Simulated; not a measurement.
# What r²SCAN and CCSD(T) cost for C5H8O2

C5H8O2 (SMILES CC1(C=O)COC1) has 15 atoms, and is taken here as neutral and with spin multiplicity 1. A run at the CCSD(T)/def2-SVP level (138 basis functions) needed 85 s, on 2 threads of an Intel Xeon at 2.5 GHz (Skylake/Cascade Lake).

Neighbour distances: C–O 1.21 to 1.43 Å, C–C 1.51 to 1.55 Å, C–H 1.10 to 1.13 Å. Single points, run with an electronic-structure code. Each one ran with 2 threads of an Intel Xeon at 2.5 GHz (Skylake/Cascade Lake).

| Method | Basis | Energy (hartree) | Correlation energy (hartree) | Wall time | Notes |
| --- | --- | --- | --- | --- | --- |
| MP2 | def2-TZVPP (329 functions) | −345.09754 | −1.29427 | 38 s | 7 frozen orbitals |
| CCSD(T) | def2-SVP (138 functions) | −344.54612 | −1.13869 | 85 s | 7 frozen orbitals |

No cost ratio is given, since the runs differ in settings.

Another geometry was used too. Neighbour distances: C–O 1.20 to 1.43 Å, C–C 1.50 to 1.55 Å, C–H 1.09 to 1.11 Å. Single point, computed with an electronic-structure code. Settings: def2-SVP (138 functions); no search from other starts. r²SCAN-D4 took 9.7 s on 2 threads of an Intel Xeon at 2.5 GHz (Skylake/Cascade Lake). Result: energy −345.28734 hartree, HOMO–LUMO gap 4.31 eV.

The CCSD(T)/def2-SVP run was launched with `dft run input.yaml --threads 2 --pin off --max-ram 5220MiB --events-out events.jsonl --progress --plain --runs-dir runs`.

Each time is the wall time of a single run on a shared host, where other jobs can slow it. The times of the program are those of a development build of December 2026. Unless noted, its times include a search for a lower state from other starts. Results belong to these settings; their convergence is not shown here.
